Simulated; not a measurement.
# C3H: results and run times by method

C3H has 4 atoms, and is taken here with a charge of +1 and with spin multiplicity 3, which need not be its ground state. A run at the CCSD(T)/def2-QZVPP level (198 basis functions) needed 2.4 min, on 2 threads of an Intel Xeon at 2.5 GHz (Skylake/Cascade Lake). Every run below took under five minutes.

Neighbour distances: C–C 1.25 to 1.27 Å, C–H 1.08 Å. Single points, run with an electronic-structure code. Settings: unrestricted. Each run used 2 threads of an Intel Xeon at 2.5 GHz (Skylake/Cascade Lake).

| Method | Basis | Energy (hartree) | Correlation energy (hartree) | Wall time | Notes |
| --- | --- | --- | --- | --- | --- |
| LDA | def2-TZVPP | −113.23559 | – | 5.9 s |  |
| PBE-D4 | def2-TZVPP | −114.17786 | – | 9.4 s |  |
| r²SCAN-D4 | def2-TZVPP | −114.26504 | – | 8.2 s |  |
| B3LYP-D4 | def2-TZVPP | −114.32940 | – | 3.8 s |  |
| PBE0-D4 | def2-SVP (47 functions) | −114.05422 | – | 2.5 s |  |
| ωB97M-V | def2-TZVPP | −114.27648 | – | 8.6 s |  |
| B2PLYP | def2-TZVPP | −114.22347 | – | 22 s | 3 frozen orbitals |
| CCSD(T) | def2-TZVPP | −114.06518 | −0.37791 | 31 s | 3 frozen orbitals |
| CCSD(T) | def2-QZVPP (198 functions) | −114.09020 | −0.39853 | 2.4 min | 3 frozen orbitals |

No ratio to PBE-D4/def2-TZVPP is drawn for the higher levels, because of different settings or searches for a lower state. ⟨S²⟩ of the unrestricted determinant reaches 2.61, against 2.00 for a pure spin state. The T1 diagnostic reaches 0.069, so coupled cluster is less dependable here than usual.

The CCSD(T)/def2-QZVPP run was launched with `dft run input.yaml --threads 2 --pin off --max-ram 5120MiB --backend cpu --events-out ev --progress --plain --runs-dir out`.

Each time is the wall time of a single run on a host shared with other jobs, which makes it rough. The program was a development build of December 2026, and later builds may differ in speed. Unless noted, its times include a search for a lower state from other starts. Results belong to these settings; their convergence is not shown here.
